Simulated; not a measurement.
# How long does PBE0 take for PNO?

PNO (SMILES [O-][N+]#P) has 3 atoms, and is taken here as neutral and with spin multiplicity 3, which need not be its ground state. A run at the PBE0/def2-TZVPD level (120 basis functions) finished in 12 s, on 1 thread of an Arm Neoverse V1.

Neighbour distances: P–N 1.52 Å, N–O 1.18 Å. Single point, run with an electronic-structure code. Settings: def2-TZVPD (120 functions); unrestricted. PBE0 took 12 s on 1 thread of an Arm Neoverse V1. Result: energy −470.96604 hartree.

Another geometry was used too. Neighbour distances: P–N 1.48 Å, N–O 1.19 Å. Single point, run with an electronic-structure code. Settings: def2-SVP (46 functions); unrestricted; no search from other starts. r²SCAN-D4 took 6.0 s on 1 thread of an Arm Neoverse V1. Result: energy −470.85891 hartree.

The PBE0/def2-TZVPD run was launched with `dft run input.yaml --threads 1 --pin off --max-ram 2610MiB --events-out events.jsonl --progress --plain --runs-dir runs`.

Each time is the wall time of a single run on a host shared with other jobs, which makes it rough. The times of the program are those of a development build of December 2026. Unless noted, its times include a search for a lower state from other starts. Results belong to these settings; their convergence is not shown here.
